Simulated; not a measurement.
# Timings for BSi2H6Cl: HF and r²SCAN

BSi2H6Cl (SMILES [SiH3][BH2-][SiH+]Cl) has 10 atoms, and is taken here as neutral and with spin multiplicity 1. A run at the r²SCAN-D4/def2-SVP level (98 basis functions) needed 1.7 s, on 2 threads of an Intel Xeon Platinum 8259CL (Cascade Lake). Every run below took under ten seconds.

Neighbour distances: Si–Cl 2.04 Å, B–Si 1.91 to 2.02 Å, Si–H 1.47 to 1.48 Å, B–H 1.19 to 1.20 Å. Single points, run with an electronic-structure code. Each run used 2 threads of an Intel Xeon Platinum 8259CL (Cascade Lake).

| Method | Basis | Energy (hartree) | HOMO–LUMO gap (eV) | Wall time | Notes |
| --- | --- | --- | --- | --- | --- |
| r²SCAN-D4 | def2-SVP (98 functions) | −1067.18543 | 3.41 | 1.7 s | no search from other starts |
| HF | STO-3G (38 functions) | −1053.64840 | – | 0.22 s |  |

No cost ratio is given, since the runs differ in settings.

The r²SCAN-D4/def2-SVP run was launched with `dft run input.yaml --threads 2 --pin off --max-ram 4350MiB --events-out events.jsonl --progress --plain --runs-dir runs`.

Times are wall-clock times, each measured once on a shared host, where other jobs can slow it. The program was a development build of December 2026, and later builds may differ in speed. Unless noted, its times include a search for a lower state from other starts. The results hold for the settings shown, and need not be converged.
